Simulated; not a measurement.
The cost of calculations on C7H8Si

C7H8Si (SMILES C#CC1C=C[SiH2]C=C1) has 16 atoms, and is taken here as neutral and with spin multiplicity 1. A run at the r²SCAN-D4/def2-SVP level (156 basis functions) finished in 1.8 s, on 4 threads of an Arm Neoverse V2. Every run below took under ten seconds.

Neighbour distances: Si–C 1.87 Å, C–C 1.20 to 1.50 Å, Si–H 1.47 Å, C–H 1.05 to 1.10 Å. Single points, computed with an electronic-structure code. Each run used 4 threads of an Arm Neoverse V2.

Method     Basis                     Energy (hartree)  Wall time  Notes
r²SCAN-D4  def2-SVP (156 functions)  −560.45335        1.8 s      no search from other starts
HF         STO-3G (52 functions)     −551.96628        0.18 s

No ratio is drawn from the two times, since the runs differ in settings.

The r²SCAN-D4/def2-SVP run was launched with:
    dft run input.yaml --threads 4 --pin off --max-ram 7830MiB --events-out events.jsonl --progress --plain --runs-dir runs

Times are wall-clock times, each measured once on a host shared with other jobs, which makes it rough. The program was a development build of December 2026, and later builds may differ in speed. Unless noted, its times include a search for a lower state from other starts. Results belong to these settings; their convergence is not shown here.
